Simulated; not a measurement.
# C4H3B at 5 levels of theory: results, times and hardware

C4H3B (SMILES B#CC#CC) has 8 atoms, and is taken here as neutral and with spin multiplicity 1. A run at the B3LYP-D4/def2-TZVPP level (197 basis functions) took 18 s, on 2 threads of an Arm Neoverse V1.

Neighbour distances: C–C 1.24 to 1.43 Å, B–C 1.43 Å, C–H 1.09 to 1.10 Å. Single points, run with an electronic-structure code. Settings: def2-TZVPP (197 functions). Each one ran with 2 threads of an Arm Neoverse V1.

| Method | Energy (hartree) | HOMO–LUMO gap (eV) | Wall time |
| --- | --- | --- | --- |
| PBE-D4 | −178.63678 | – | 7.0 s |
| r²SCAN-D4 | −178.75791 | – | 14 s |
| B3LYP-D4 | −178.88635 | – | 18 s |
| PBE0-D4 | −178.63485 | 1.66 | 11 s |
| ωB97M-V | −178.78080 | – | 32 s |

At the same numerical settings on the same kind of machine, r²SCAN-D4 took about 1.9 times as long as PBE-D4, and ωB97M-V about 4.5 times.

The B3LYP-D4 run was launched with `dft run in.yaml --threads 2 --pin off --events-out ev --progress --plain --max-ram 4352MiB`.

Each time is the wall time of a single run on a host shared with other jobs, which makes it rough. The program was a development build of December 2026, and later builds may differ in speed. Unless noted, its times include a search for a lower state from other starts. The results hold for the settings shown, and need not be converged.
